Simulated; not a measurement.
# How long does HSE06 take for In15SnP16?

The system is a supercell of composition In15SnP16 with a charge of −1 per cell. A run at the HSE06 level (32 atoms, 1×1×1 shifted k mesh) needed 12 s, on one NVIDIA H100 GPU and 2 threads of an AMD EPYC 7R13 (Zen 3), building on an earlier run. Every run below took under a minute.

Cell: 32 atoms, edges of 10.233 Å, angles of 109.5°, 25.78 Å³ per atom. Single points with forces, computed with an electronic-structure code. Settings: a 1×1×1 shifted k mesh; no spin polarisation. Hardware for each run: one NVIDIA H100 GPU and 2 threads of an AMD EPYC 7R13 (Zen 3).

| Method | Basis | Gap (eV) | Largest force (eV/Å) | Wall time | Notes |
| --- | --- | --- | --- | --- | --- |
| PBE | PAW (an earlier set), 550 eV | 0.48 | 0.020 | 2.9 s |  |
| r²SCAN | PAW (an earlier set), 500 eV | 0.58 | 0.146 | 2.2 s |  |
| HSE06 | PAW (an earlier set), 420 eV | – | 0.189 | 12 s | started from an earlier run; also populations and analysis of states |

No ratio to PBE is drawn for r²SCAN or HSE06, since the runs differ in settings. At one k point in this cell, the results of HSE06 may be off.

Each time is the wall time of a single run on a shared host, where other jobs can slow it. Other jobs may have used the GPU too. The times of the program are those of a development build of December 2026. Gaps lie between the cell's highest filled and lowest empty level on the k mesh. The 1×1×1 mesh is coarse, and a denser one would cost more. Results belong to these settings; their convergence is not shown here.
